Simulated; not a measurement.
# CCuFO: results and run times by method

CCuFO has 4 atoms, and is taken here as neutral and with spin multiplicity 1. A run at the CCSD(T)/def2-TZVPP level (157 basis functions) took 15 s, on 4 threads of an Intel Xeon Platinum 8259CL (Cascade Lake), building on an earlier run.

Neighbour distances: Cu–F 1.76 Å, Cu–C 1.79 Å, C–O 1.13 Å. Single points, computed with an electronic-structure code. Settings: no search from other starts. Each one ran with 4 threads of an Intel Xeon Platinum 8259CL (Cascade Lake).

| Method | Basis | Energy (hartree) | Correlation energy (hartree) | HOMO–LUMO gap (eV) | Wall time | Notes |
| --- | --- | --- | --- | --- | --- | --- |
| PBE-D4 | def2-TZVP (138 functions) | −1853.39367 | – | 3.59 | 0.80 s | started from an earlier run |
| revPBE-D4 | def2-TZVP (138 functions) | −1853.69077 | – | 3.59 | 0.80 s | started from an earlier run |
| B97M-V | def2-TZVP (138 functions) | −1853.44518 | – | 3.93 | 2.6 s | started from an earlier run |
| r²SCAN-D4 | def2-TZVP (138 functions) | −1853.73619 | – | 3.86 | 1.6 s | started from an earlier run |
| HF | 6-31G (54 functions) | −1850.75338 | – | 12.02 | 0.30 s |  |
| B3LYP-D4 | def2-TZVP (138 functions) | −1853.89130 | – | 5.47 | 1.1 s | started from an earlier run |
| PBE0-D4 | def2-TZVP (138 functions) | −1853.36757 | – | 5.92 | 1.1 s | started from an earlier run |
| ωB97M-V | def2-TZVP (138 functions) | −1853.69527 | – | 10.64 | 3.0 s | started from an earlier run |
| PBE-QIDH | def2-TZVP (138 functions) | −1853.05633 | – | – | 2.0 s | 12 frozen orbitals; started from an earlier run |
| MP2 | def2-TZVP (138 functions) | −1852.31523 | −1.09620 | – | 1.2 s | 12 frozen orbitals; started from an earlier run |
| RPA@PBE | def2-TZVP (138 functions) | −1852.62353 | −1.50114 | – | 1.6 s | 12 frozen orbitals; started from an earlier run |
| CCSD(T) | def2-TZVPP (157 functions) | −1852.35755 | −1.13640 | – | 15 s | 12 frozen orbitals; started from an earlier run |

No ratio to PBE-D4/def2-TZVP is drawn for the higher levels, because of different settings or a start from an earlier run.

Neighbour distances at the start: Cu–F 1.74 Å, Cu–C 1.78 Å, C–O 1.13 Å. Geometry optimisations, computed with an electronic-structure code. Settings: def2-TZVPP (157 functions). Hardware for each run: 2 threads of an Intel Xeon at 2.3 GHz.

| Method | Energy (hartree) | Correlation energy (hartree) | Dipole (D) | Wall time | Notes |
| --- | --- | --- | --- | --- | --- |
| PBE | −1853.39552 | – | 3.70 | 10 s |  |
| r²SCAN | −1853.73956 | – | 3.80 | 17 s |  |
| B3LYP | −1853.89047 | – | 4.57 | 18 s |  |
| MP2 | −1852.75147 | −1.54328 | – | 62 s | 8 frozen orbitals |
| CCSD(T) | −1852.66434 | −1.44528 | – | 29 min | 8 frozen orbitals; no search from other starts |

No ratio to PBE is drawn for the higher levels, because of different settings or possibly different numbers of steps.

The CCSD(T)/def2-TZVPP (single point) run was launched with `dft run in.yaml --threads 4 --pin off --events-out ev --progress --plain --max-ram 3916MiB`.

Times are wall-clock times, each measured once on a host shared with other jobs, which makes it rough. The program was a development build of December 2026, and later builds may differ in speed. Unless noted, its times include a search for a lower state from other starts. The results hold for the settings shown, and need not be converged.
